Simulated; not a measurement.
# What PBE and CCSD(T) cost for AlSiH3F

AlSiH3F has 6 atoms, and is taken here with a charge of +1 and with spin multiplicity 1. A run at the CCSD(T)/def2-TZVPP level (157 basis functions) needed 12 s, on 2 threads of an Arm Neoverse V1. Every run below took under a minute.

Neighbour distances include: Al–Si 2.52 Å, Al–F 2.02 Å, Si–H 1.53 Å, Al–H 1.58 Å. Single points, computed with an electronic-structure code. Settings: def2-TZVPP (157 functions). Each run used 2 threads of an Arm Neoverse V1.
- PBE-D4: 1.4 s; energy −632.91472 hartree
- r²SCAN-D4: 2.9 s; energy −633.19038 hartree
- B3LYP-D4: 1.8 s; energy −633.34840 hartree
- PBE0-D4: 1.6 s; energy −632.96215 hartree, HOMO–LUMO gap 3.39 eV
- ωB97M-V: 6.5 s; energy −633.22999 hartree
- CCSD(T) (11 frozen orbitals): 12 s; energy −632.26344 hartree, correlation energy −0.47266 hartree

With matching settings and hardware, r²SCAN-D4 took about 2.0 times as long as PBE-D4, ωB97M-V about 4.7 times and CCSD(T) about 8.6 times.

The CCSD(T) run was launched with `dft run in.yaml --threads 2 --pin off --events-out ev --progress --plain --max-ram 4352MiB`.

Each time is the wall time of a single run on a host shared with other jobs, which makes it rough. The times of the program are those of a development build of December 2026. Unless noted, its times include a search for a lower state from other starts. The results hold for the settings shown, and need not be converged.
